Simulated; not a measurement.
# The cost of calculations on Al2H2OClF

Al2H2OClF (SMILES [F][AlH][O][AlH][Cl]) has 7 atoms, and is taken here as neutral and with spin multiplicity 1. A run at the CCSD(T)/def2-SVP level (92 basis functions) took 6.3 s, on 2 threads of an Intel Xeon Platinum 8259CL (Cascade Lake). Every run below took under a minute.

Neighbour distances: Al–Cl 2.11 Å, Al–F 1.67 Å, Al–O 1.69 Å, Al–H 1.56 Å. Single points, computed with an electronic-structure code. Each run used 2 threads of an Intel Xeon Platinum 8259CL (Cascade Lake).

| Method | Basis | Energy (hartree) | Correlation energy (hartree) | HOMO–LUMO gap (eV) | Dipole (D) | Wall time | Notes |
| --- | --- | --- | --- | --- | --- | --- | --- |
| PBE0 | def2-TZVPD (230 functions) | −1121.13961 | – | 8.18 | 1.72 | 16 s | also forces |
| MP2 | def2-TZVPP (216 functions) | −1120.01164 | −0.82127 | – | – | 8.1 s | 17 frozen orbitals |
| CCSD(T) | def2-SVP (92 functions) | −1119.29615 | −0.66030 | – | – | 6.3 s | 17 frozen orbitals |

No ratio to PBE0/def2-TZVPD is drawn for MP2/def2-TZVPP or CCSD(T)/def2-SVP, since the runs differ in settings.

Another geometry was used too. Neighbour distances: Al–Cl 2.02 Å, Al–F 1.65 Å, Al–O 1.68 to 1.69 Å, Al–H 1.50 to 1.51 Å. Single point, run with an electronic-structure code. Settings: def2-SVP (92 functions); no search from other starts. r²SCAN-D4 took 1.7 s on 2 threads of an Intel Xeon Platinum 8259CL (Cascade Lake). Result: energy −1120.98023 hartree, HOMO–LUMO gap 6.63 eV.

The CCSD(T)/def2-SVP run was launched with `dft run input.yaml --threads 2 --pin off --max-ram 4350MiB --events-out events.jsonl --progress --plain --runs-dir runs`.

Each time is the wall time of a single run on a host shared with other jobs, which makes it rough. The program was a development build of December 2026, and later builds may differ in speed. Unless noted, its times include a search for a lower state from other starts. The results hold for the settings shown, and need not be converged.
